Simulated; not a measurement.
How long does HSE06 take for Ga31AlP32?

The system is a supercell of composition Ga31AlP32. A run at the HSE06 level (64 atoms, 1×1×1 shifted k mesh) took 20 s, on one NVIDIA GB200 GPU and 8 threads of an Arm Neoverse V2. Every run below took under a minute.

Cell: 64 atoms, edges of 10.877 Å, angles of 90°, 20.11 Å³ per atom. Single points with forces, populations and analysis of states, run with an electronic-structure code. Settings: a 1×1×1 shifted k mesh; no spin polarisation; symmetry off. Each one ran with one NVIDIA GB200 GPU and 8 threads of an Arm Neoverse V2.

Method  Basis        Gap (eV)  Largest force (eV/Å)  Wall time
r²SCAN  PAW, 500 eV  2.39      0.052                 3.8 s
HSE06   PAW, 420 eV  2.85      0.092                 20 s

No cost ratio is given, since the runs differ in settings.

The HSE06 run was launched with:
    dft run in.yaml --threads 8 --pin off --max-ram 118750MiB --runs-dir r --events-out ev --progress --plain --backend cuda --devices 0, --max-vram 170GiB

Each time is the wall time of a single run on a shared host, where other jobs can slow it. Other jobs may have used the GPU too. The times of the program are those of a development build of December 2026. Gaps lie between the cell's highest filled and lowest empty level on the k mesh. The results hold for the settings shown, and need not be converged.
